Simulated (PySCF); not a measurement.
The cost of calculations on TmN2H4

TmN2H4 has 7 atoms, and is taken here with a charge of +1 and with spin multiplicity 1. A run at the CAM-B3LYP level (81 basis functions) needed 6.7 s in PySCF, on 2 threads of an Arm Neoverse N1, building on an earlier run.

Neighbour distances: Tm–N 2.04 Å, Tm–H 2.73 Å, N–H 1.02 Å. Single points with forces, run with PySCF 2.14.0. Settings: Tm lcecp-1-SVP with ECP58, N def2-SVP, H def2-SVP (81 functions); density fitting; 12 f electrons in the core, outside the multiplicity; started from an earlier run. Hardware for each run: 2 threads of an Arm Neoverse N1.

Method     Energy (hartree)  HOMO–LUMO gap (eV)  Wall time
BLYP       −150.41290        2.62                5.9 s
CAM-B3LYP  −150.39191        6.87                6.7 s

No cost ratio is given, because of a start from an earlier run.

The CAM-B3LYP run was launched with:
    OMP_NUM_THREADS=2 python run.py

Times are wall-clock times, each measured once on a host shared with other jobs, which makes it rough. The results hold for the settings shown, and need not be converged.
